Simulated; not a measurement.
# What LDA and CCSD(T) cost for C2H3FSSi

C2H3FSSi (SMILES FC1=CS[SiH2]1) has 8 atoms, and is taken here as neutral and with spin multiplicity 1. A run at the CCSD(T)/def2-TZVPP level (219 basis functions) took 2.3 min, on 2 threads of an Arm Neoverse V1.

Neighbour distances include: Si–S 2.16 Å, C–S 1.79 Å, Si–C 1.86 Å, C–F 1.33 Å. Single points, computed with an electronic-structure code. Hardware for each run: 2 threads of an Arm Neoverse V1.

| Method | Basis | Energy (hartree) | Correlation energy (hartree) | HOMO–LUMO gap (eV) | Dipole (D) | Wall time | Notes |
| --- | --- | --- | --- | --- | --- | --- | --- |
| LDA | def2-TZVPP (219 functions) | −861.73950 | – | 3.72 | – | 2.0 s |  |
| revPBE-D4 | def2-TZVPP (219 functions) | −865.44849 | – | 3.80 | – | 3.2 s |  |
| B97M-V | def2-TZVPP (219 functions) | −865.40259 | – | 4.25 | – | 14 s |  |
| r²SCAN-D4 | def2-TZVPP (219 functions) | −865.47237 | – | 4.15 | 0.58 | 8.5 s | also forces |
| HSE06-D4 | def2-TZVPP (219 functions) | −865.14708 | – | 5.07 | – | 5.5 s |  |
| PBE0-D4 | def2-TZVPP (219 functions) | −865.16949 | – | 5.85 | – | 5.0 s |  |
| r²SCAN0-D4 | def2-TZVPP (219 functions) | −865.44026 | – | 6.08 | – | 9.5 s |  |
| PBE-QIDH | def2-TZVPP (219 functions) | −864.96371 | – | – | – | 9.0 s | 13 frozen orbitals |
| MP2 | def2-QZVPP (401 functions) | −864.38924 | −0.91364 | – | – | 37 s | 13 frozen orbitals |
| RPA@PBE | def2-TZVPP (219 functions) | −864.75235 | −1.37099 | – | – | 8.0 s | 13 frozen orbitals |
| CCSD(T) | def2-TZVPP (219 functions) | −864.36831 | −0.92045 | – | – | 2.3 min | 13 frozen orbitals |

At the same numerical settings on the same kind of machine, PBE-QIDH/def2-TZVPP took about 4.6 times as long as LDA/def2-TZVPP, RPA@PBE/def2-TZVPP about 4.1 times and CCSD(T)/def2-TZVPP about 72 times. No ratio to LDA/def2-TZVPP is drawn for r²SCAN-D4/def2-TZVPP or MP2/def2-QZVPP, since the runs differ in settings.

The CCSD(T)/def2-TZVPP run was launched with `dft run in.yaml --threads 2 --pin off --events-out ev --progress --plain --max-ram 4352MiB`.

Each time is the wall time of a single run on a shared host, where other jobs can slow it. The program was a development build of December 2026, and later builds may differ in speed. Unless noted, its times include a search for a lower state from other starts. Results belong to these settings; their convergence is not shown here.
